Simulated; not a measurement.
# How long does PBE0 take for TiB7?

TiB7 has 8 atoms, and is taken here as neutral and with spin multiplicity 2. A run at the PBE0-D4/def2-TZVPD level (307 basis functions) took 1.7 min, on 4 threads of an Intel Xeon at 2.6 GHz. Every run below took under five minutes.

Neighbour distances: Ti–B 2.04 to 2.28 Å, B–B 1.57 to 1.95 Å. Single points, run with an electronic-structure code. Settings: def2-TZVPD (307 functions); unrestricted; no search from other starts. Each one ran with 4 threads of an Intel Xeon at 2.6 GHz.
- PBE-D4 (started from an earlier run): 16 s; energy −1022.76219 hartree
- r²SCAN-D4 (started from an earlier run): 30 s; energy −1023.09227 hartree
- PBE0-D4: 1.7 min; energy −1022.77950 hartree

No ratio to PBE-D4 is drawn for r²SCAN-D4 or PBE0-D4, because of different settings or a start from an earlier run.

The PBE0-D4 run was launched with `dft run in.yaml --threads 4 --pin off --events-out ev --progress --plain --max-ram 4787MiB`.

Times are wall-clock times, each measured once on a host shared with other jobs, which makes it rough. The program was a development build of December 2026, and later builds may differ in speed. The results hold for the settings shown, and need not be converged.
